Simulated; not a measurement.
# How long does CCSDT take for CH3Ti?

CH3Ti has 5 atoms, and is taken here with a charge of +1 and with spin multiplicity 1. A run at the CCSDT/STO-3G level (26 basis functions) took 69 s, on 1 thread of an Arm Neoverse V1.

Neighbour distances: Ti–C 2.02 Å, C–H 1.10 Å. Single points, computed with an electronic-structure code. Settings: def2-SVP (60 functions). Each run used 1 thread of an Arm Neoverse V1.

| Method | Energy (hartree) | Correlation energy (hartree) | Wall time | Notes |
| --- | --- | --- | --- | --- |
| PBE | −888.59203 | – | 99 s | unrestricted |
| revPBE | −888.77224 | – | 77 s | unrestricted |
| r²SCAN | −888.82127 | – | 2.8 min | unrestricted |
| HF | −887.61491 | – | 10 s | unrestricted |
| B3LYP | −888.90087 | – | 56 s | unrestricted |
| PBE0 | −888.63164 | – | 40 s | unrestricted |
| ωB97M-V | −888.79659 | – | 2.8 min | unrestricted |
| PBE-QIDH | −888.39742 | – | 68 s | 10 frozen orbitals; unrestricted |
| MP2 | −891.50443 | −0.18346 | 22 s | 10 frozen orbitals; unrestricted; scalar-relativistic |
| RPA@PBE | −887.95150 | −0.37584 | 81 s | 10 frozen orbitals; unrestricted |
| SC-NEVPT2(8,8) | −887.76151 | – | 30 s | frozen core |
| CCSD(T) | −887.80808 | −0.23396 | 36 s | 10 frozen orbitals |

At the same numerical settings on the same kind of machine, CCSD(T) took about 1.2 times as long as SC-NEVPT2(8,8). ⟨S²⟩ of the unrestricted determinant reaches 1.00, against 0.00 for a pure spin state.

Another geometry was used too. Neighbour distances: Ti–C 2.03 Å, C–H 1.10 to 1.19 Å. The geometry need not be a minimum. Single points, run with an electronic-structure code. Settings: unrestricted. Each run used 1 thread of an Arm Neoverse V1.

| Method | Basis | Energy (hartree) | Correlation energy (hartree) | Wall time | Notes |
| --- | --- | --- | --- | --- | --- |
| PBE | def2-SVP (60 functions) | −888.58834 | – | 55 s |  |
| CCSDT | STO-3G (26 functions) | −878.82869 | −0.18898 | 69 s | 6 frozen orbitals; also forces |

No ratio is drawn from the two times, since the runs differ in settings. ⟨S²⟩ of the unrestricted determinant reaches 1.00, against 0.00 for a pure spin state. The T1 diagnostic reaches 0.090, so coupled cluster is less dependable here than usual.

The CCSDT/STO-3G run was launched with `dft run in.yaml --threads 1 --pin off --events-out ev --progress --plain --max-ram 2393MiB`.

Times are wall-clock times, each measured once on a host shared with other jobs, which makes it rough. The program was a development build of December 2026, and later builds may differ in speed. Unless noted, its times include a search for a lower state from other starts. The results hold for the settings shown, and need not be converged.
